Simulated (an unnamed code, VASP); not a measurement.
# How long does r²SCAN take for Ge4?

The system is a slab of composition Ge4. A relaxation of the atoms at the r²SCAN level (4 atoms, 9×9×1 k mesh) finished in 44 min in VASP, with 1 MPI rank on an AMD EPYC (Zen 5).

Starting cell: 4 atoms, edges of 4.012, 4.012 and 20.095 Å, angles of 90°, 90° and 120°. Relaxation of the atoms, computed with VASP 6.6.1. Settings: plane waves to 520 eV with PAW (Ge_d); a 9×9×1 k mesh; no spin polarisation. r²SCAN took 44 min with 1 MPI rank on an AMD EPYC (Zen 5). Result: no gap.

The time of r²SCAN includes a first step with PBE, which took 84 s.

Another structure of this composition, at the start: 4 atoms, edges of 4.074, 4.074 and 18.158 Å, angles of 90°, 90° and 120°. Relaxation of the atoms, computed with the unnamed code. Further output: fields on a grid. Settings: plane waves to 420 eV with PAW; a 9×9×1 k mesh; no spin polarisation. PBE result: no gap.

Each step of the r²SCAN run was launched with `mpirun -np 1 vasp_std > vasp.out`.

Each time is the wall time of a single run on a shared host, where other jobs can slow it. Results belong to these settings; their convergence is not shown here.
